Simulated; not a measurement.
# What PBE and HSE06 cost for Ga48AsN47

The system is a supercell of composition Ga48AsN47 with a charge of +1 per cell. A run at the HSE06 level (96 atoms, 1×1×1 shifted k mesh) took 94 s, on one NVIDIA H100 GPU and 4 threads of an AMD EPYC 7R13 (Zen 3), building on an earlier run. Every run below took under five minutes.

Cell: 96 atoms, edges of 11.150, 11.150 and 10.487 Å, angles of 90°, 90° and 120°, 11.76 Å³ per atom. Single points with forces, run with an electronic-structure code. Settings: spin-polarised; total moment held. Each run used one NVIDIA H100 GPU and 4 threads of an AMD EPYC 7R13 (Zen 3).

| Method | Basis | k mesh | Gap (eV) | Largest force (eV/Å) | Net moment (μB) | Wall time | Notes |
| --- | --- | --- | --- | --- | --- | --- | --- |
| PBE | PAW (an earlier set), 420 eV | 2×2×2 shifted | 0.01 | 0.209 | 1.00 | 33 s | started from an earlier run; also populations, field gradients and analysis of states |
| r²SCAN | PAW (an earlier set), 500 eV | 1×1×1 shifted | 0.31 | 0.095 | 1.00 | 6.1 s |  |
| HSE06 | PAW (an earlier set), 420 eV | 1×1×1 shifted | 0.81 | 0.443 | 1.00 | 94 s | started from an earlier run; also populations, field gradients and analysis of states |

No ratio to PBE is drawn for r²SCAN or HSE06, since the runs differ in settings. At one k point in this cell, the results of HSE06 may be off.

Each time is the wall time of a single run on a shared host, where other jobs can slow it. Other jobs may have used the GPU too. The program was a development build of December 2026, and later builds may differ in speed. With spin, its times can include a search for a lower state. Gaps lie between the cell's highest filled and lowest empty level on the k mesh. The results hold for the settings shown, and need not be converged.
